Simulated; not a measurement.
# Timings for B2SiHF: HF and r²SCAN

B2SiHF (SMILES F[SiH]1B=B1) has 5 atoms, and is taken here as neutral and with spin multiplicity 1. A run at the r²SCAN-D4/def2-SVP level (65 basis functions) took 0.86 s, on 2 threads of an Arm Neoverse V1.

Neighbour distances: Si–F 1.65 Å, B–Si 1.93 to 1.94 Å, B–B 1.44 Å, Si–H 1.47 Å. Single points, computed with an electronic-structure code. Each one ran with 2 threads of an Arm Neoverse V1.

| Method | Basis | Energy (hartree) | Wall time | Notes |
| --- | --- | --- | --- | --- |
| r²SCAN-D4 | def2-SVP (65 functions) | −439.15029 | 0.86 s | no search from other starts |
| HF | STO-3G (25 functions) | −432.64475 | 0.08 s |  |

No ratio is drawn from the two times, since the runs differ in settings.

The r²SCAN-D4/def2-SVP run was launched with `dft run input.yaml --threads 2 --pin off --max-ram 4350MiB --events-out events.jsonl --progress --plain --runs-dir runs`.

Times are wall-clock times, each measured once on a shared host, where other jobs can slow it. The program was a development build of December 2026, and later builds may differ in speed. Unless noted, its times include a search for a lower state from other starts. The results hold for the settings shown, and need not be converged.
